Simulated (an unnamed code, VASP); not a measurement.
# What r²SCAN cost for CsPbP

The system is a crystal of composition CsPbP. A relaxation of cell and atoms at the r²SCAN+rVV10 level (6 atoms, 6×6×2 k mesh) finished in 2.1 min in the unnamed code, on 2 threads of an AMD EPYC 7R13 (Zen 3).

Starting cell: 6 atoms, space group Pmmn, edges of 4.201, 4.349 and 13.197 Å, angles of 90°, 40.18 Å³ per atom. Relaxation of cell and atoms, computed with the unnamed code. Further output: fields on a grid. Settings: plane waves to 500 eV with PAW; a 6×6×2 k mesh; no spin polarisation. r²SCAN+rVV10 took 2.1 min on 2 threads of an AMD EPYC 7R13 (Zen 3). Result: relaxed volume 41.37 Å³/atom, no gap.

The cell is the same as at the start above. Single point with forces, stress and fields on a grid, computed with VASP 6.6.1. Settings: plane waves to 500 eV with PAW (Cs_sv, P, Pb_d); a 6×4×2 k mesh; no spin polarisation; PBEsol. Result: no gap, pressure 0.0 GPa, largest force 0.023 eV/Å.

The r²SCAN+rVV10 run was launched with `dft run input.yaml --threads 2 --pin off --max-ram 20275MiB --backend cpu --events-out ev --progress --plain --runs-dir out`.

Each time is the wall time of a single run on a host shared with other jobs, which makes it rough. The times of the unnamed code are those of a development build of December 2026. Results belong to these settings; their convergence is not shown here.
